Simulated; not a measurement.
Timings for MoH4O4F2: r²SCAN, CCSD(T) and more

MoH4O4F2 (SMILES [OH][Mo]([OH])([OH])([OH])([F])[F]) has 11 atoms, and is taken here as neutral and with spin multiplicity 3, which need not be its ground state. A run at the CCSD(T)/def2-SVP level (135 basis functions) finished in 2.6 min, on 2 threads of an AMD EPYC 9R45 (Zen 5). Every run below took under five minutes.

Neighbour distances: Mo–F 1.87 to 1.88 Å, Mo–O 1.82 to 2.14 Å, O–H 0.97 Å. Single points, computed with an electronic-structure code. Settings: unrestricted; core potential. Hardware for each run: 2 threads of an AMD EPYC 9R45 (Zen 5).

Method   Basis                       Energy (hartree)  Correlation energy (hartree)  Wall time  Notes
MP2      def2-TZVPP (298 functions)  −570.47494        −1.99228                      42 s       6 frozen orbitals
CCSD(T)  def2-SVP (135 functions)    −569.35378        −1.54698                      2.6 min    6 frozen orbitals

No cost ratio is given, since the runs differ in settings.

Another geometry was used too. Neighbour distances: Mo–F 1.76 to 2.00 Å, Mo–O 1.71 to 2.03 Å, O–H 0.96 to 0.97 Å. Single point, run with an electronic-structure code. Settings: def2-SVP (135 functions); unrestricted; no search from other starts; core potential. r²SCAN-D4 took 3.3 s on 2 threads of an AMD EPYC 9R45 (Zen 5). Result: energy −570.67581 hartree.

The CCSD(T)/def2-SVP run was launched with:
    dft run input.yaml --threads 2 --pin off --max-ram 6090MiB --events-out events.jsonl --progress --plain --runs-dir runs

Each time is the wall time of a single run on a shared host, where other jobs can slow it. The program was a development build of December 2026, and later builds may differ in speed. Unless noted, its times include a search for a lower state from other starts. The results hold for the settings shown, and need not be converged.
